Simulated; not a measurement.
# How long does CCSDT(Q) take for CFGe?

CFGe has 3 atoms, and is taken here as neutral and with spin multiplicity 4, which need not be its ground state. A run at the CCSDT(Q)/cc-pVTZ level (103 basis functions) finished in 80 s, on one NVIDIA H100 GPU and 2 threads of an AMD EPYC 7R13 (Zen 3). Every run below took under five minutes.

Neighbour distances: Ge–F 1.75 Å, Ge–C 1.97 Å. Single points, run with an electronic-structure code. Settings: unrestricted.

| Method | Basis | Energy (hartree) | Correlation energy (hartree) | Wall time | Hardware | Notes |
| --- | --- | --- | --- | --- | --- | --- |
| LDA | cc-pVTZ (103 functions) | −2210.72093 | – | 4.6 s | 1 × NVIDIA H100 + 2 threads, AMD EPYC 7R13 (Zen 3) |  |
| PBE | cc-pVTZ (103 functions) | −2214.41829 | – | 8.0 s | 1 × NVIDIA H100 + 2 threads, AMD EPYC 7R13 (Zen 3) |  |
| r²SCAN | cc-pVTZ (103 functions) | −2214.80566 | – | 7.5 s | 1 × NVIDIA H100 + 2 threads, AMD EPYC 7R13 (Zen 3) |  |
| HF | cc-pVTZ (103 functions) | −2212.65277 | – | 7.0 s | 1 thread, AMD EPYC 7R13 (Zen 3) |  |
| B3LYP | cc-pVTZ (103 functions) | −2214.92065 | – | 7.5 s | 1 × NVIDIA H100 + 2 threads, AMD EPYC 7R13 (Zen 3) |  |
| PBE0 | cc-pVTZ (103 functions) | −2214.46706 | – | 7.0 s | 1 × NVIDIA H100 + 2 threads, AMD EPYC 7R13 (Zen 3) |  |
| ωB97M-V | cc-pVTZ (103 functions) | −2214.72440 | – | 11 s | 1 × NVIDIA H100 + 2 threads, AMD EPYC 7R13 (Zen 3) |  |
| B2PLYP | cc-pVTZ (103 functions) | −2214.37820 | – | 6.5 s | 1 × NVIDIA H100 + 2 threads, AMD EPYC 7R13 (Zen 3) | 16 frozen orbitals |
| MP2 | cc-pVDZ (55 functions) | −2212.87070 | −0.33599 | 1.7 s | 1 thread, AMD EPYC 9R14 (Zen 4) | 11 frozen orbitals; also forces |
| RPA@PBE | cc-pVTZ (103 functions) | −2213.31149 | −0.72044 | 8.5 s | 1 × NVIDIA H100 + 2 threads, AMD EPYC 7R13 (Zen 3) | 16 frozen orbitals |
| CCSD(T) | cc-pVTZ (103 functions) | −2213.11290 | −0.46010 | 14 s | 1 × NVIDIA H100 + 2 threads, AMD EPYC 7R13 (Zen 3) | 16 frozen orbitals |
| CCSDT | STO-3G (28 functions) | −2187.11667 | −0.09367 | 10 s | 1 thread, AMD EPYC 9R14 (Zen 4) | 11 frozen orbitals; also forces |
| CCSDT(Q) | cc-pVTZ (103 functions) | −2213.11558 | −0.46278 | 80 s | 1 × NVIDIA H100 + 2 threads, AMD EPYC 7R13 (Zen 3) | 16 frozen orbitals |

No ratio to PBE/cc-pVTZ is drawn for the higher levels, because of different hardware or settings or searches for a lower state. CCSDT(Q)/cc-pVTZ lies 2.68 millihartree below CCSD(T)/cc-pVTZ.

The CCSDT(Q)/cc-pVTZ run was launched with `dft run in.yaml --threads 2 --pin off --events-out ev --progress --plain --max-ram 24576MiB --backend cuda --devices 0, --max-vram 18GiB`.

Each time is the wall time of a single run on a shared host, where other jobs can slow it. Other jobs may have used the GPU too. The times of the program are those of a development build of December 2026. Unless noted, its times include a search for a lower state from other starts. The results hold for the settings shown, and need not be converged.
